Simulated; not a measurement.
# How long does r²SCAN take for KIn3Te3O2?

The system is a periodic cell of composition KIn3Te3O2. A run at the r²SCAN level (9 atoms, 6×6×4 k mesh) finished in 13 min, on 1 thread of an Intel Xeon 6975P-C (Granite Rapids).

Cell: 9 atoms, space group P1, edges of 6.554, 6.556 and 8.277 Å, angles of 67.3°, 67.5° and 60°, 30.68 Å³ per atom. Single points with forces and stress, run with an electronic-structure code. Settings: no spin polarisation. Hardware for each run: 1 thread of an Intel Xeon 6975P-C (Granite Rapids).

| Method | Basis | k mesh | Gap (eV) | Pressure (GPa) | Largest force (eV/Å) | Wall time | Notes |
| --- | --- | --- | --- | --- | --- | --- | --- |
| PBE | PAW, 420 eV | 4×4×2 | 1.30 | 0.0 | 0.008 | 16 s |  |
| r²SCAN | PAW, 500 eV | 6×6×4 | 1.68 | −1.6 | 0.366 | 13 min | also bands on a path, DOS, Bader charges, populations and fields on a grid |

No ratio is drawn from the two times, since the runs differ in settings.

The r²SCAN run was launched with `dft run input.yaml --threads 1 --pin off --max-ram 2560MiB --backend cpu --events-out ev --progress --plain --runs-dir out`.

Times are wall-clock times, each measured once on a host shared with other jobs, which makes it rough. The program was a development build of December 2026, and later builds may differ in speed. Gaps are read on the k mesh, which can miss the band edges. The results hold for the settings shown, and need not be converged.
